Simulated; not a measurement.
# CH6HfO3Se at 2 levels of theory: results, times and hardware

CH6HfO3Se (SMILES C[Se][Hf]([OH])([OH])[OH]) has 12 atoms, and is taken here as neutral and with spin multiplicity 3, which need not be its ground state. A run at the PBE-QIDH/def2-SVPD level (213 basis functions) finished in 50 s, on 2 threads of an AMD EPYC 7R13 (Zen 3). Every run below took under a minute.

Neighbour distances include: Hf–Se 2.60 Å, Hf–O 1.92 to 1.93 Å, C–Se 1.97 Å, O–H 0.95 Å. Single points, computed with an electronic-structure code. Settings: unrestricted; core potential.

| Method | Basis | Energy (hartree) | Dipole (D) | Wall time | Hardware | Notes |
| --- | --- | --- | --- | --- | --- | --- |
| revPBE0-D4 | def2-TZVPP (312 functions) | −2716.92143 | 1.34 | 13 s | 1 × NVIDIA H100 + 2 threads, AMD EPYC 7R13 (Zen 3) | also forces |
| PBE-QIDH | def2-SVPD (213 functions) | −2715.46083 | – | 50 s | 2 threads, AMD EPYC 7R13 (Zen 3) | 13 frozen orbitals |

No ratio is drawn from the two times, since the runs differ in hardware and settings.

The PBE-QIDH/def2-SVPD run was launched with `dft run in.yaml --threads 2 --pin off --events-out ev --progress --plain --max-ram 32768MiB --backend cpu`.

Each time is the wall time of a single run on a shared host, where other jobs can slow it. Other jobs may have used the GPU too. The times of the program are those of a development build of December 2026. Unless noted, its times include a search for a lower state from other starts. Results belong to these settings; their convergence is not shown here.
